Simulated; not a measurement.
# The cost of calculations on C4H16Cl2MnN4

C4H16Cl2MnN4 has 27 atoms, and is taken here as neutral and with spin multiplicity 6, which need not be its ground state. A run at the RPA@PBE/def2-TZVP level (463 basis functions) took 10 s, on one NVIDIA H100 GPU and 2 threads of an AMD EPYC 7R13 (Zen 3), building on an earlier run. Every run below took under a minute.

Neighbour distances include: Mn–Cl 2.44 Å, Mn–N 2.30 to 2.31 Å, C–N 1.47 Å, C–C 1.53 Å. Single points, computed with an electronic-structure code. Settings: unrestricted. Hardware for each run: one NVIDIA H100 GPU and 2 threads of an AMD EPYC 7R13 (Zen 3).

| Method | Basis | Energy (hartree) | Correlation energy (hartree) | Dipole (D) | Wall time | Notes |
| --- | --- | --- | --- | --- | --- | --- |
| BLYP-D4 | def2-TZVP (463 functions) | −2452.76857 | – | – | 8.0 s | no search from other starts; density fitting; started from an earlier run |
| PBE-D4 | def2-TZVP (463 functions) | −2451.77786 | – | 0.03 | 11 s | no search from other starts; density fitting; started from an earlier run; also forces |
| r²SCAN-D4 | def2-TZVP (463 functions) | −2452.57791 | – | – | 9.5 s | no search from other starts; density fitting; started from an earlier run |
| B3LYP-D4 | STO-3G (92 functions) | −2425.54921 | – | 0.05 | 3.4 s | also forces |
| PBE0-D4 | def2-TZVP (463 functions) | −2451.92856 | – | – | 8.0 s | no search from other starts; density fitting; started from an earlier run |
| MP2 | def2-TZVP (463 functions) | −2450.10408 | −2.28808 | – | 6.5 s | 23 frozen orbitals; no search from other starts; started from an earlier run |
| RPA@PBE | def2-TZVP (463 functions) | −2451.32951 | −3.68660 | – | 10 s | 23 frozen orbitals; no search from other starts; started from an earlier run |

No ratio to PBE-D4/def2-TZVP is drawn for the higher levels, since the runs differ in settings.

The RPA@PBE/def2-TZVP run was launched with `dft run in.yaml --threads 2 --pin off --events-out ev --progress --plain --max-ram 32768MiB --backend cuda --devices 0, --max-vram 18GiB`.

Each time is the wall time of a single run on a host shared with other jobs, which makes it rough. Other jobs may have used the GPU too. The times of the program are those of a development build of December 2026. Unless noted, its times include a search for a lower state from other starts. Results belong to these settings; their convergence is not shown here.
